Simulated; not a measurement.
# C3HBeZn: results and run times by method

C3HBeZn (SMILES [BeH][C]1=[C][Zn][C]1) has 6 atoms, and is taken here as neutral and with spin multiplicity 2. A run at the r²SCAN-D4/def2-SVP level (87 basis functions) needed 2.9 s, on 2 threads of an Intel Xeon Platinum 8375C (Ice Lake). Every run below took under a minute.

Neighbour distances: Zn–C 2.02 Å, C–C 1.36 Å, Be–C 1.69 Å, Be–H 1.27 Å. Single points, run with an electronic-structure code. Settings: unrestricted. Each run used 2 threads of an Intel Xeon Platinum 8375C (Ice Lake).

| Method | Basis | Energy (hartree) | Wall time | Notes |
| --- | --- | --- | --- | --- |
| r²SCAN-D4 | def2-SVP (87 functions) | −1908.33882 | 2.9 s | no search from other starts |
| HF | STO-3G (39 functions) | −1884.48735 | 12 s |  |

No cost ratio is given, since the runs differ in settings. ⟨S²⟩ of the unrestricted determinant reaches 2.90, against 0.75 for a pure spin state.

The r²SCAN-D4/def2-SVP run was launched with `dft run input.yaml --threads 2 --pin off --max-ram 4350MiB --events-out events.jsonl --progress --plain --runs-dir runs`.

Each time is the wall time of a single run on a host shared with other jobs, which makes it rough. The times of the program are those of a development build of December 2026. Unless noted, its times include a search for a lower state from other starts. Results belong to these settings; their convergence is not shown here.
